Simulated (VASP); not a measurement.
# Timings for Zn2Ga3AlO8: PBEsol and HSE06

The system is a periodic cell of composition Zn2Ga3AlO8. A run at the HSE06 level (56 atoms, 1×1×1 shifted k mesh) needed 11 min in VASP, with 4 MPI ranks on an Intel Xeon Platinum 8375C (Ice Lake).

Cell: 56 atoms, space group Pmna, edges of 8.278 Å, angles of 90°, 10.13 Å³ per atom. Single points with forces and stress, computed with VASP 6.6.1. Settings: plane waves to 520 eV with PAW (Al, Ga_d, O, Zn); a 1×1×1 shifted k mesh; no spin polarisation; symmetry off.
- PBEsol (also fields on a grid): 36 min with 1 MPI rank on an Intel Xeon 6975P-C (Granite Rapids); gap 3.97 eV, pressure 0.7 GPa, largest force 0.036 eV/Å
- HSE06 (PRECFOCK = Fast): 11 min with 4 MPI ranks on an Intel Xeon Platinum 8375C (Ice Lake); gap 5.88 eV, pressure 0.0 GPa, largest force 0.272 eV/Å

No cost ratio is given, since the runs differ in hardware and settings. From PBEsol to HSE06 the gap goes from 3.97 to 5.88 eV. The time of HSE06 includes a first step with PBE, which took 2.2 min.

Each step of the HSE06 run was launched with `mpirun -np 4 vasp_std > vasp.out`.

Each time is the wall time of a single run on a shared host, where other jobs can slow it. Gaps are read on the k mesh, which can miss the band edges. The 1×1×1 mesh is coarse, and a denser one would cost more. The results hold for the settings shown, and need not be converged.
